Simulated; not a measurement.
# How long does CCSD(T) take for C2H5NSi?

C2H5NSi has 9 atoms, and is taken here as neutral and with spin multiplicity 1. A run at the CCSD(T)/def2-TZVPP level (205 basis functions) needed 33 s, on 2 threads of an Intel Xeon Platinum 8559C (Emerald Rapids). Every run below took under a minute.

Neighbour distances include: Si–N 2.00 Å, Si–C 1.71 Å, C–N 1.46 to 1.47 Å, N–H 1.01 Å. Single points, computed with an electronic-structure code. Settings: def2-TZVPP (205 functions). Hardware for each run: 2 threads of an Intel Xeon Platinum 8559C (Emerald Rapids).

| Method | Energy (hartree) | Correlation energy (hartree) | HOMO–LUMO gap (eV) | Wall time | Notes |
| --- | --- | --- | --- | --- | --- |
| PBE-D4 | −423.12391 | – | – | 1.3 s |  |
| r²SCAN-D4 | −423.32686 | – | – | 2.2 s |  |
| B3LYP-D4 | −423.47043 | – | – | 1.7 s |  |
| PBE0-D4 | −423.15774 | – | 5.18 | 1.8 s |  |
| ωB97M-V | −423.35740 | – | – | 4.6 s |  |
| CCSD(T) | −422.70754 | −0.72211 | – | 33 s | 8 frozen orbitals |

At the same numerical settings on the same kind of machine, r²SCAN-D4 took about 1.7 times as long as PBE-D4, ωB97M-V about 3.5 times and CCSD(T) about 25 times.

The CCSD(T) run was launched with `dft run in.yaml --threads 2 --pin off --events-out ev --progress --plain --max-ram 4352MiB`.

Times are wall-clock times, each measured once on a shared host, where other jobs can slow it. The program was a development build of December 2026, and later builds may differ in speed. Unless noted, its times include a search for a lower state from other starts. The results hold for the settings shown, and need not be converged.
